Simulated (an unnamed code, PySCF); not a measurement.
# What LDA and CCSD(T) cost for C7H8

C7H8 (SMILES C=C1C=CC=CC1) has 15 atoms, and is taken here as neutral and with spin multiplicity 1. A run at the CCSD(T)/def2-TZVPP level (329 basis functions) needed 27 s in the unnamed code, on one NVIDIA H100 GPU and 2 threads of an AMD EPYC 7R13 (Zen 3).

Neighbour distances: C–C 1.33 to 1.51 Å, C–H 1.08 to 1.10 Å. Single points, run with the unnamed code. Hardware for each run: one NVIDIA H100 GPU and 2 threads of an AMD EPYC 7R13 (Zen 3).

| Method | Basis | Energy (hartree) | Correlation energy (hartree) | HOMO–LUMO gap (eV) | Dipole (D) | Wall time | Notes |
| --- | --- | --- | --- | --- | --- | --- | --- |
| LDA | def2-TZVPP (329 functions) | −269.07729 | – | 2.62 | – | 8.0 s |  |
| BLYP-D4 | def2-TZVPP (329 functions) | −271.51149 | – | 2.65 | – | 3.3 s |  |
| B97M-V | def2-TZVPP (329 functions) | −271.62436 | – | 2.96 | – | 8.0 s |  |
| r²SCAN-D4 | def2-TZVPP (329 functions) | −271.44596 | – | 2.90 | 0.61 | 6.5 s | also forces |
| HSE06-D4 | def2-TZVPP (329 functions) | −271.26913 | – | 3.67 | – | 4.0 s |  |
| PBE0-D4 | def2-TZVPP (329 functions) | −271.28595 | – | 4.43 | – | 4.2 s |  |
| r²SCANh-D4 | def2-TZVPP (329 functions) | −271.43417 | – | 3.56 | – | 6.5 s |  |
| B2PLYP | def2-TZVPP (329 functions) | −271.35843 | – | – | – | 11 s | 7 frozen orbitals |
| MP2 | def2-QZVPP (639 functions) | −270.98103 | −1.18630 | – | – | 12 s | 7 frozen orbitals |
| RPA@PBE | def2-TZVPP (329 functions) | −271.53357 | −1.81568 | – | – | 11 s | 7 frozen orbitals |
| CCSD(T) | def2-TZVPP (329 functions) | −271.00164 | −1.21846 | – | – | 27 s | 7 frozen orbitals |

No ratio to LDA/def2-TZVPP is drawn for the higher levels, because of different settings or a GPU on a shared host. A busy host probably lengthened several of these runs.

Neighbour distances: C–C 1.33 to 1.51 Å, C–H 1.08 to 1.10 Å. Single points, computed with PySCF 2.14.0. Settings: 6-31G* (114 functions). Each run used 1 thread of an Intel Xeon at 2.7 GHz.

| Method | Energy (hartree) | HOMO–LUMO gap (eV) | Dipole (D) | Notes |
| --- | --- | --- | --- | --- |
| r²SCAN | −271.32914 | 2.92 | 0.58 |  |
| PBE0 | −271.17109 | 4.50 | 0.54 |  |
| B2PLYP | −271.17588 | – | – | 7 frozen orbitals |

The CCSD(T)/def2-TZVPP run was launched with `dft run in.yaml --threads 2 --pin off --events-out ev --progress --plain --max-ram 32768MiB --backend cuda --devices 0, --max-vram 18GiB`.

Times are wall-clock times, each measured once on a host shared with other jobs, which makes it rough. Other jobs may have used the GPU too. The times of the unnamed code are those of a development build of December 2026. Unless noted, its times include a search for a lower state from other starts. The results hold for the settings shown, and need not be converged.
